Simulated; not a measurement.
What PBE and CCSDT(Q) cost for AlPHCl

AlPHCl has 4 atoms, and is taken here as neutral and with spin multiplicity 1. A run at the CCSDT(Q)/cc-pVTZ level (116 basis functions) needed 25 s, on one NVIDIA H100 GPU and 2 threads of an AMD EPYC 7R13 (Zen 3).

Neighbour distances: Al–Cl 2.08 Å, Al–P 2.14 Å, P–H 1.44 Å. Single points, computed with an electronic-structure code.

Method     Basis                     Energy (hartree)  Correlation energy (hartree)  HOMO–LUMO gap (eV)  Dipole (D)  Wall time  Hardware                                            Notes
PBE        cc-pVDZ (59 functions)    −1044.13981       –                             2.47                –           1.3 s      1 thread, Arm Neoverse V1
r²SCAN     cc-pVDZ (59 functions)    −1044.53989       –                             –                   1.80        3.4 s      1 thread, Arm Neoverse V1                           also forces
HF         cc-pVDZ (59 functions)    −1042.77884       –                             –                   –           1.4 s      1 thread, Arm Neoverse V1                           unrestricted
B3LYP      cc-pVDZ (59 functions)    −1044.67351       –                             –                   –           1.6 s      1 thread, Arm Neoverse V1
CAM-B3LYP  cc-pVDZ (59 functions)    −1044.63646       –                             –                   –           1.9 s      1 thread, Arm Neoverse V1
r²SCAN0    cc-pVDZ (59 functions)    −1044.52744       –                             –                   –           3.4 s      1 thread, Arm Neoverse V1
B2PLYP     cc-pVDZ (59 functions)    −1044.22424       –                             –                   –           2.7 s      1 thread, Arm Neoverse V1                           15 frozen orbitals
MP2        6-31++G** (75 functions)  −1043.01882       −0.29385                      –                   –           0.97 s     1 thread, Arm Neoverse V1                           15 frozen orbitals; density fitting; also forces
RPA@PBE    cc-pVDZ (59 functions)    −1043.27455       −0.52005                      –                   –           2.0 s      1 thread, Arm Neoverse V1                           15 frozen orbitals
CCSD(T)    cc-pVDZ (59 functions)    −1043.14798       −0.36914                      –                   –           5.5 s      1 thread, Arm Neoverse V1                           no frozen orbitals
CCSD(T)    cc-pVTZ (116 functions)   −1043.28156       −0.46076                      –                   –           28 s       1 thread, AMD EPYC 7R13 (Zen 3)                     15 frozen orbitals; also forces
BCCD(T)    cc-pVDZ (59 functions)    −1043.13014       −0.35131                      –                   –           1.4 s      1 thread, Arm Neoverse V1                           15 frozen orbitals
CCSDT(Q)   cc-pVDZ (59 functions)    −1043.13243       −0.35360                      –                   –           47 s       1 thread, Arm Neoverse V1                           15 frozen orbitals
CCSDT(Q)   cc-pVTZ (116 functions)   −1043.28439       −0.46359                      –                   –           25 s       1 × NVIDIA H100 + 2 threads, AMD EPYC 7R13 (Zen 3)  15 frozen orbitals

At the same numerical settings on the same kind of machine, RPA@PBE/cc-pVDZ took about 1.5 times as long as PBE/cc-pVDZ, CCSD(T)/cc-pVDZ about 4.1 times and CCSDT(Q)/cc-pVDZ about 35 times. No ratio to PBE/cc-pVDZ is drawn for some of the others, since the runs differ in hardware or settings. CCSDT(Q)/cc-pVTZ lies 2.83 millihartree below CCSD(T)/cc-pVTZ.

The CCSDT(Q)/cc-pVTZ run was launched with:
    dft run in.yaml --threads 2 --pin off --events-out ev --progress --plain --max-ram 24576MiB --backend cuda --devices 0, --max-vram 18GiB

Each time is the wall time of a single run on a host shared with other jobs, which makes it rough. Other jobs may have used the GPU too. The program was a development build of December 2026, and later builds may differ in speed. Unless noted, its times include a search for a lower state from other starts. Results belong to these settings; their convergence is not shown here.
